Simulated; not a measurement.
What PBE and HSE06 cost for Al48O71

The system is a supercell of composition Al48O71. A run at the HSE06 level (119 atoms, 1×1×1 shifted k mesh) finished in 41 s, on one NVIDIA H100 GPU and 4 threads of an AMD EPYC 7R13 (Zen 3).

Cell: 119 atoms, edges of 9.548, 9.548 and 13.014 Å, angles of 90°, 90° and 120°, 8.63 Å³ per atom. Single points with forces, populations and analysis of states, run with an electronic-structure code. Settings: a 1×1×1 shifted k mesh; no spin polarisation; symmetry off. Each run used one NVIDIA H100 GPU and 4 threads of an AMD EPYC 7R13 (Zen 3).

Method  Basis        Gap (eV)  Largest force (eV/Å)  Wall time
LDA     PAW, 420 eV  4.35      0.173                 6.3 s
PBE     PAW, 420 eV  4.48      0.100                 4.9 s
r²SCAN  PAW, 500 eV  5.07      0.133                 9.3 s
HSE06   PAW, 420 eV  5.69      0.166                 41 s

No ratio to PBE is drawn for r²SCAN or HSE06, because of different settings or a GPU on a shared host. The gap is 1.21 eV wider with HSE06 than with PBE.

The HSE06 run was launched with:
    dft run in.yaml --threads 4 --pin off --max-ram 61750MiB --runs-dir r --events-out ev --progress --plain --backend cuda --devices 0, --max-vram 37GiB

Times are wall-clock times, each measured once on a shared host, where other jobs can slow it. Other jobs may have used the GPU too. The times of the program are those of a development build of December 2026. Gaps lie between the cell's highest filled and lowest empty level on the k mesh. The 1×1×1 mesh is coarse, and a denser one would cost more. The results hold for the settings shown, and need not be converged.
